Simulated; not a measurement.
# Timings for Si16C15S: PBE, HSE06 and more

The system is a supercell of composition Si16C15S. A run at the HSE06 level (32 atoms, 1×1×1 shifted k mesh) needed 26 s, on one NVIDIA H100 GPU and 2 threads of an AMD EPYC 7R13 (Zen 3), building on an earlier run. Every run below took under a minute.

Cell: 32 atoms, edges of 7.586 Å, angles of 109.5°, 10.50 Å³ per atom. Single points with forces, run with an electronic-structure code. Settings: a 1×1×1 shifted k mesh; spin-polarised; total moment held. Each run used one NVIDIA H100 GPU and 2 threads of an AMD EPYC 7R13 (Zen 3).
- LDA (plane waves to 420 eV with PAW (an earlier set)): 8.7 s; gap 0.48 eV, largest force 0.109 eV/Å, net moment 2.00 μB
- PBE (plane waves to 550 eV with PAW (an earlier set)): 13 s; gap 0.84 eV, largest force 0.012 eV/Å, net moment 2.00 μB
- r²SCAN (plane waves to 500 eV with PAW (an earlier set)): 10 s; gap 1.33 eV, largest force 0.125 eV/Å, net moment 2.00 μB
- HSE06 (plane waves to 420 eV with PAW (an earlier set); started from an earlier run; also populations, field gradients and analysis of states): 26 s; largest force 0.107 eV/Å

No ratio to PBE is drawn for r²SCAN or HSE06, since the runs differ in settings. At one k point in this cell, the results of HSE06 may be off.

Times are wall-clock times, each measured once on a host shared with other jobs, which makes it rough. Other jobs may have used the GPU too. The program was a development build of December 2026, and later builds may differ in speed. With spin, its times can include a search for a lower state. Gaps lie between the cell's highest filled and lowest empty level on the k mesh. The 1×1×1 mesh is coarse, and a denser one would cost more. Results belong to these settings; their convergence is not shown here.
